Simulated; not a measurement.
How long does r²SCAN take for YSn3?

The system is a crystal of composition YSn3. A relaxation of cell and atoms at the r²SCAN level (4 atoms, 6×6×4 k mesh) needed 42 s, on 1 thread of a virtual AMD Turin (Zen 5). Every run below took under a minute.

Starting cell: 4 atoms, space group P6/mmm, edges of 4.897, 4.897 and 5.168 Å, angles of 90°, 90° and 120°, 26.83 Å³ per atom. Relaxations of cell and atoms, run with an electronic-structure code. Settings: a 6×6×4 k mesh; no spin polarisation.

Method  Basis        Relaxed volume (Å³/atom)  Gap (eV)  Wall time  Hardware
PBE     PAW, 420 eV  39.37                     none      53 s       1 thread, Arm Neoverse V1
r²SCAN  PAW, 500 eV  38.82                     none      42 s       1 thread, virtual AMD Turin (Zen 5)

No cost ratio is given, since the runs differ in hardware and settings.

The r²SCAN run was launched with:
    dft run input.yaml --threads 1 --pin off --max-ram 3072MiB --backend cpu --events-out ev --progress --plain --runs-dir out

Times are wall-clock times, each measured once on a host shared with other jobs, which makes it rough. The program was a development build of December 2026, and later builds may differ in speed. The results hold for the settings shown, and need not be converged.
